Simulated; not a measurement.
# C5H8O at 2 levels of theory: results, times and hardware

C5H8O has 14 atoms, and is taken here with a charge of −1 and with spin multiplicity 2. A run at the PBE-QIDH/def2-mTZVPP level (159 basis functions) needed 53 s, on 4 threads of an Arm Neoverse V1. Every run below took under a minute.

Neighbour distances: C–O 1.36 to 1.44 Å, C–C 1.33 to 1.53 Å, C–H 1.08 to 1.10 Å. Single points with forces, computed with an electronic-structure code. Settings: unrestricted. Hardware for each run: 4 threads of an Arm Neoverse V1.

| Method | Basis | Energy (hartree) | Wall time | Notes |
| --- | --- | --- | --- | --- |
| HF | def2-TZVP (234 functions) | −268.91551 | 40 s | scalar-relativistic |
| PBE-QIDH | def2-mTZVPP (159 functions) | −270.10338 | 53 s | 6 frozen orbitals; no search from other starts |

No cost ratio is given, since the runs differ in settings.

The PBE-QIDH/def2-mTZVPP run was launched with `dft run in.yaml --threads 4 --pin off --events-out ev --progress --plain --max-ram 10444MiB`.

Times are wall-clock times, each measured once on a shared host, where other jobs can slow it. The program was a development build of December 2026, and later builds may differ in speed. Unless noted, its times include a search for a lower state from other starts. Results belong to these settings; their convergence is not shown here.
